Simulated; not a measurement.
Timings for MgCdTe2: PBE, HSE06 and more

The system is a crystal of composition MgCdTe2. A run at the HSE06 level (4 atoms, 4×4×4 k mesh) needed 49 s, on 4 threads of an Arm Neoverse N1. Every run below took under a minute.

Cell: 4 atoms, space group R-3m, edges of 7.367 Å, angles of 33.6°, 27.34 Å³ per atom. Single points with forces and stress, run with an electronic-structure code. Settings: no spin polarisation.

Method  Basis        k mesh  Gap (eV)  Pressure (GPa)  Largest force (eV/Å)  Wall time  Hardware                                        Notes
PBE     PAW, 420 eV  8×8×8   none      0.8             0.037                 4.7 s      2 threads, Intel Xeon 6975P-C (Granite Rapids)  also bands on a path
r²SCAN  PAW, 500 eV  6×6×6   none      0.0             0.000                 9.9 s      4 threads, Arm Neoverse N1
HSE06   PAW, 420 eV  4×4×4   0.19      −0.2            0.041                 49 s       4 threads, Arm Neoverse N1

No ratio to PBE is drawn for r²SCAN or HSE06, since the runs differ in hardware and settings.

Starting cell: 4 atoms, space group R-3m, edges of 7.410 Å, angles of 33.7°, 27.83 Å³ per atom. Relaxation of cell and atoms, computed with an electronic-structure code. Settings: plane waves to 500 eV with PAW; a 6×6×6 k mesh; no spin polarisation. r²SCAN took 20 s on 2 threads of an Intel Xeon 6975P-C (Granite Rapids). Result: relaxed volume 27.34 Å³/atom, no gap.

The HSE06 run was launched with:
    dft run input.yaml --threads 4 --pin off --max-ram 3686MiB --backend cpu --events-out ev --progress --plain --runs-dir out

Times are wall-clock times, each measured once on a host shared with other jobs, which makes it rough. The times of the program are those of a development build of December 2026. Gaps are read on the k mesh, which can miss the band edges. The results hold for the settings shown, and need not be converged.
